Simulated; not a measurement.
# Timings for GeSi30: PBE, HSE06 and more

The system is a supercell of composition GeSi30 with a charge of +1 per cell. A run at the HSE06 level (31 atoms, 1×1×1 shifted k mesh) finished in 22 s, on 8 threads of an AMD EPYC 9R45 (Zen 5), building on an earlier run.

Cell: 31 atoms, edges of 9.474 Å, angles of 109.5°, 21.12 Å³ per atom. Single points with forces, computed with an electronic-structure code. Settings: a 1×1×1 shifted k mesh; spin-polarised; total moment held. Each one ran with 8 threads of an AMD EPYC 9R45 (Zen 5).

| Method | Basis | Gap (eV) | Largest force (eV/Å) | Net moment (μB) | Wall time | Notes |
| --- | --- | --- | --- | --- | --- | --- |
| PBE | PAW (an earlier set), 550 eV | 0.11 | 0.018 | 1.00 | 4.0 s |  |
| r²SCAN | PAW (an earlier set), 500 eV | 0.23 | 0.187 | 1.00 | 6.8 s |  |
| HSE06 | PAW (an earlier set), 420 eV | – | 0.180 | – | 22 s | started from an earlier run; also populations, field gradients and analysis of states |

No ratio to PBE is drawn for r²SCAN or HSE06, since the runs differ in settings. At one k point in this cell, the results of HSE06 may be off.

The HSE06 run was launched with `dft run input.yaml --threads 8 --pin off --max-ram 18841MiB --backend cpu --events-out ev --progress --plain --runs-dir out`.

Each time is the wall time of a single run on a host shared with other jobs, which makes it rough. The program was a development build of December 2026, and later builds may differ in speed. With spin, its times can include a search for a lower state. Gaps lie between the cell's highest filled and lowest empty level on the k mesh. The 1×1×1 mesh is coarse, and a denser one would cost more. The results hold for the settings shown, and need not be converged.
